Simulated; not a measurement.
# How long does PBE0 take for CHBrCuF?

CHBrCuF (SMILES F[CH+][Cu-][Br]) has 5 atoms, and is taken here as neutral and with spin multiplicity 3, which need not be its ground state. A run at the PBE0/def2-TZVPD level (191 basis functions) took 32 s, on 2 threads of an Arm Neoverse V1. Every run below took under a minute.

Neighbour distances: Cu–Br 2.21 Å, Cu–C 1.82 Å, C–F 1.31 Å, C–H 1.11 Å. Single point, run with an electronic-structure code. Settings: def2-TZVPD (191 functions); unrestricted. PBE0 took 32 s on 2 threads of an Arm Neoverse V1. Result: energy −4352.54061 hartree.

Another geometry was used too. Neighbour distances: Cu–Br 2.18 Å, Cu–C 1.85 Å, C–F 1.32 Å, C–H 1.10 Å. Single point, run with an electronic-structure code. Settings: def2-SVP (96 functions); unrestricted; no search from other starts. r²SCAN-D4 took 4.8 s on 2 threads of an Arm Neoverse V1. Result: energy −4352.42386 hartree.

The PBE0/def2-TZVPD run was launched with `dft run input.yaml --threads 2 --pin off --max-ram 4350MiB --events-out events.jsonl --progress --plain --runs-dir runs`.

Each time is the wall time of a single run on a shared host, where other jobs can slow it. The program was a development build of December 2026, and later builds may differ in speed. Unless noted, its times include a search for a lower state from other starts. The results hold for the settings shown, and need not be converged.
